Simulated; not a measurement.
ZnSiNH2Cl at 3 levels of theory: results, times and hardware

ZnSiNH2Cl has 6 atoms, and is taken here as neutral and with spin multiplicity 1. A run at the CCSD(T)/def2-TZVP level (165 basis functions) finished in 90 s, on 2 threads of an Arm Neoverse V2.

Neighbour distances: Zn–Si 2.39 Å, Si–Cl 2.17 Å, Si–N 1.72 Å, N–H 1.01 Å. Single points, run with an electronic-structure code. Each one ran with 2 threads of an Arm Neoverse V2.

Method     Basis                    Energy (hartree)  HOMO–LUMO gap (eV)  Wall time  Notes
r²SCAN-D4  def2-SVP (91 functions)  −2584.44047       2.32                2.4 s      no search from other starts
HF         STO-3G (43 functions)    −2552.35777       –                   1.5 s

No ratio is drawn from the two times, since the runs differ in settings.

Another geometry was used too. Neighbour distances: Zn–Si 2.89 Å, Si–Cl 2.13 Å, Si–N 1.72 Å, N–H 1.02 Å. Single point, run with an electronic-structure code. Settings: def2-TZVP (165 functions). CCSD(T) (16 frozen orbitals) took 90 s on 2 threads of an Arm Neoverse V2. Result: energy −2583.10043 hartree, correlation energy −1.15408 hartree.

The CCSD(T)/def2-TZVP run was launched with:
    dft run input.yaml --threads 2 --pin off --max-ram 4350MiB --events-out events.jsonl --progress --plain --runs-dir runs

Times are wall-clock times, each measured once on a host shared with other jobs, which makes it rough. The times of the program are those of a development build of December 2026. Unless noted, its times include a search for a lower state from other starts. Results belong to these settings; their convergence is not shown here.
